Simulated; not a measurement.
The cost of calculations on CBCl2

CBCl2 (SMILES Cl[B+][C]Cl) has 4 atoms, and is taken here with a charge of +1 and with spin multiplicity 1. A run at the CCSD(T)/def2-TZVPP level (146 basis functions) needed 9.6 s, on 1 thread of an Intel Xeon 6975P-C (Granite Rapids). Every run below took under ten seconds.

Neighbour distances: C–Cl 1.57 Å, B–Cl 1.64 Å, B–C 1.40 Å. Single points, computed with an electronic-structure code. Each one ran with 1 thread of an Intel Xeon 6975P-C (Granite Rapids).

Method   Basis                       Energy (hartree)  Correlation energy (hartree)  HOMO–LUMO gap (eV)  Wall time  Notes
PBE0     def2-TZVPD (166 functions)  −982.59721        –                             1.72                3.3 s      also forces
CCSD(T)  def2-TZVPP (146 functions)  −981.85146        −0.65357                      –                   9.6 s      12 frozen orbitals

No cost ratio is given, since the runs differ in settings.

Another geometry was used too. Neighbour distances: C–Cl 1.57 Å, B–Cl 1.59 Å, B–C 1.39 Å. Single point, run with an electronic-structure code. Settings: def2-SVP (64 functions); no search from other starts. r²SCAN-D4 took 6.3 s on 1 thread of an Intel Xeon 6975P-C (Granite Rapids). Result: energy −982.49352 hartree.

The CCSD(T)/def2-TZVPP run was launched with:
    dft run input.yaml --threads 1 --pin off --max-ram 2610MiB --events-out events.jsonl --progress --plain --runs-dir runs

Times are wall-clock times, each measured once on a shared host, where other jobs can slow it. The program was a development build of December 2026, and later builds may differ in speed. Unless noted, its times include a search for a lower state from other starts. Results belong to these settings; their convergence is not shown here.
